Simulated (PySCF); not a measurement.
C6H9Cl: results and run times by method

C6H9Cl (SMILES ClC1CCC2CC12) has 16 atoms, and is taken here as neutral and with spin multiplicity 1. A TDDFT calculation at the PBE0/def2-SVPD level (219 basis functions) took 36 s in PySCF, on 1 thread of an Arm Neoverse V2. Every run below took under five minutes.

Neighbour distances: C–Cl 1.79 Å, C–C 1.50 to 1.54 Å, C–H 1.08 to 1.09 Å. TDDFT calculations with polarisability, computed with PySCF 2.14.0 (with in-house routines). Settings: density fitting. Each one ran with 1 thread of an Arm Neoverse V2.

Method  Basis                        Lowest singlet excitation (eV)  HOMO–LUMO gap (eV)  Wall time  Notes
PW91    Sadlej pVTZ (257 functions)  5.86                            5.83                66 s       6 singlets and 5 triplets
PBE0    def2-SVPD (219 functions)    7.14                            8.48                36 s       3 singlets and 5 triplets; continuum solvent, chloroform

No ratio is drawn from the two times, since the runs differ in settings.

Times are wall-clock times, each measured once on a host shared with other jobs, which makes it rough. Results belong to these settings; their convergence is not shown here.
